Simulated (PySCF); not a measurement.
What HF and B3LYP cost for Si2H4Br2

Si2H4Br2 (SMILES Br[SiH2][SiH2]Br) has 8 atoms, and is taken here as neutral and with spin multiplicity 1. A run at the B3LYP/def2-TZVP level (194 basis functions) needed 2.8 min in PySCF, on 1 thread of an Intel Xeon at 2.7 GHz.

Neighbour distances: Si–Br 2.23 to 2.24 Å, Si–Si 2.31 Å, Si–H 1.46 Å. Single points with forces, run with PySCF 2.14.0. Each one ran with 1 thread of an Intel Xeon at 2.7 GHz.

Method  Basis                      Energy (hartree)  HOMO–LUMO gap (eV)  Dipole (D)  Wall time
HF      def2-TZVP (194 functions)  −5725.14323       12.67               0.18        1.8 min
B3LYP   def2-TZVP (194 functions)  −5729.90554       6.26                0.15        2.8 min
PBE0    6-311G** (164 functions)   −5728.87803       6.61                0.19        78 s

At the same numerical settings on the same kind of machine, B3LYP/def2-TZVP took about 1.5 times as long as HF/def2-TZVP. No ratio to HF/def2-TZVP is drawn for PBE0/6-311G**, since the runs differ in settings.

The B3LYP/def2-TZVP run was launched with:
    OMP_NUM_THREADS=1 python calc.py

Times are wall-clock times, each measured once on a shared host, where other jobs can slow it. Results belong to these settings; their convergence is not shown here.
